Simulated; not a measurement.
# The cost of calculations on Al2SiO5

The system is a periodic cell of composition Al2SiO5. A relaxation of cell and atoms at the r²SCAN level (32 atoms, 4×4×4 k mesh) finished in 82 s, on 8 threads of an Intel Xeon 6975P-C (Granite Rapids). Every run below took under five minutes.

Starting cell: 32 atoms, space group Pnnm, edges of 7.881, 7.981 and 5.613 Å, angles of 90°, 11.03 Å³ per atom. Relaxations of cell and atoms, computed with an electronic-structure code. Settings: a 4×4×4 k mesh; no spin polarisation. Each run used 8 threads of an Intel Xeon 6975P-C (Granite Rapids).
- LDA (plane waves to 420 eV with PAW): 64 s; relaxed volume 10.46 Å³/atom, gap 4.97 eV
- PBEsol (plane waves to 420 eV with PAW): 58 s; relaxed volume 10.77 Å³/atom, gap 4.90 eV
- r²SCAN (plane waves to 500 eV with PAW; also fields on a grid): 82 s; relaxed volume 10.68 Å³/atom, gap 5.67 eV

No ratio to LDA is drawn for r²SCAN, since the runs differ in settings.

The r²SCAN run was launched with `dft run input.yaml --threads 8 --pin off --max-ram 22528MiB --backend cpu --events-out ev --progress --plain --runs-dir out`.

Times are wall-clock times, each measured once on a host shared with other jobs, which makes it rough. The program was a development build of December 2026, and later builds may differ in speed. Gaps are read on the k mesh, which can miss the band edges. The results hold for the settings shown, and need not be converged.
